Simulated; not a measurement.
Timings for VOs2Si2: PBEsol and r²SCAN

The system is a crystal of composition VOs2Si2. A relaxation of cell and atoms at the r²SCAN level (5 atoms, 12×12×12 k mesh) took 10 min, on 1 thread of an Arm Neoverse V1.

Starting cell: 5 atoms, space group I4/mmm, edges of 5.418 Å, angles of 135.5°, 135.5° and 64.7°, 15.39 Å³ per atom. Relaxation of cell and atoms, computed with an electronic-structure code. Further output: populations. Settings: plane waves to 500 eV with PAW; a 12×12×12 k mesh; spin-polarised. r²SCAN took 10 min on 1 thread of an Arm Neoverse V1. Result: relaxed volume 15.39 Å³/atom, no gap, net moment 2.47 μB.

Starting cell: 5 atoms, space group I4/mmm, edges of 5.443 Å, angles of 136.7°, 136.7° and 63°, 15.00 Å³ per atom. Relaxation of cell and atoms, run with an electronic-structure code. Further output: populations. Settings: plane waves to 420 eV with PAW; a 12×12×12 k mesh; spin-polarised. PBEsol took 4.2 min on 1 thread of an Arm Neoverse V2. Result: relaxed volume 15.01 Å³/atom, no gap, net moment 1.75 μB.

The r²SCAN run was launched with:
    dft run input.yaml --threads 1 --pin off --max-ram 2560MiB --backend cpu --events-out ev --progress --plain --runs-dir out

Times are wall-clock times, each measured once on a shared host, where other jobs can slow it. The times of the program are those of a development build of December 2026. With spin, its times can include a search for a lower state. Some runs may not have reached the lowest state. Results belong to these settings; their convergence is not shown here.
